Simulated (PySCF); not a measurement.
# C6H11O3: results and run times by method

C6H11O3 (SMILES C=CCOC([O-])C(C)O) has 20 atoms, and is taken here with a charge of −1 and with spin multiplicity 1. A run at the BHandHLYP/ma-def2-SVP level (217 basis functions) needed 15 s in PySCF, on 1 thread of an Arm Neoverse V1.

Neighbour distances: C–O 1.31 to 1.49 Å, C–C 1.34 to 1.58 Å, O–H 1.02 Å, C–H 1.09 to 1.12 Å. Single points, computed with PySCF 2.14.0 (with in-house routines). Settings: density fitting. Each one ran with 1 thread of an Arm Neoverse V1.
- LDA (6-311+G**, 264 functions; continuum solvent, acetone): 23 s; energy −457.38600 hartree, HOMO–LUMO gap 3.92 eV
- BHandHLYP (ma-def2-SVP, 217 functions): 15 s; energy −460.33203 hartree, HOMO–LUMO gap 6.61 eV
- ωB97X-D3(BJ) (ma-def2-SVP, 217 functions): 18 s; energy −460.77685 hartree, HOMO–LUMO gap 8.52 eV

No ratio to LDA/6-311+G** is drawn for BHandHLYP/ma-def2-SVP or ωB97X-D3(BJ)/ma-def2-SVP, since the runs differ in settings.

Each time is the wall time of a single run on a host shared with other jobs, which makes it rough. The results hold for the settings shown, and need not be converged.
